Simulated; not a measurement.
# How long does r²SCAN take for CH4BeSeSi?

CH4BeSeSi has 8 atoms, and is taken here as neutral and with spin multiplicity 1. A run at the r²SCAN-D4/def2-SVP level (93 basis functions) took 1.6 s, on 2 threads of an Arm Neoverse V1. Every run below took under ten seconds.

Neighbour distances include: Si–Se 2.30 Å, C–Se 2.11 Å, Be–Se 2.18 Å, Si–C 1.85 Å. Single points, computed with an electronic-structure code. Each run used 2 threads of an Arm Neoverse V1.
- r²SCAN-D4 (def2-SVP, 93 functions; no search from other starts): 1.6 s; energy −2745.79174 hartree
- HF (STO-3G, 41 functions): 0.20 s; energy −2713.33858 hartree

No ratio is drawn from the two times, since the runs differ in settings.

The r²SCAN-D4/def2-SVP run was launched with `dft run input.yaml --threads 2 --pin off --max-ram 4350MiB --events-out events.jsonl --progress --plain --runs-dir runs`.

Times are wall-clock times, each measured once on a shared host, where other jobs can slow it. The times of the program are those of a development build of December 2026. Unless noted, its times include a search for a lower state from other starts. Results belong to these settings; their convergence is not shown here.
